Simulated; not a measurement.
The cost of calculations on C2H6BClMg

C2H6BClMg has 11 atoms, and is taken here as neutral and with spin multiplicity 1. A run at the r²SCAN-D4/def2-SVP level (108 basis functions) finished in 2.9 s, on 2 threads of an Arm Neoverse V1. Every run below took under ten seconds.

Neighbour distances include: Mg–Cl 2.37 Å, B–Cl 1.81 Å, Mg–C 2.25 Å, Mg–B 2.24 Å. Single points, computed with an electronic-structure code. Each one ran with 2 threads of an Arm Neoverse V1.

Method     Basis                     Energy (hartree)  Wall time  Notes
r²SCAN-D4  def2-SVP (108 functions)  −764.55928        2.9 s      no search from other starts
HF         STO-3G (39 functions)     −754.42235        0.18 s

No ratio is drawn from the two times, since the runs differ in settings.

The r²SCAN-D4/def2-SVP run was launched with:
    dft run input.yaml --threads 2 --pin off --max-ram 4350MiB --events-out events.jsonl --progress --plain --runs-dir runs

Times are wall-clock times, each measured once on a host shared with other jobs, which makes it rough. The program was a development build of December 2026, and later builds may differ in speed. Unless noted, its times include a search for a lower state from other starts. The results hold for the settings shown, and need not be converged.
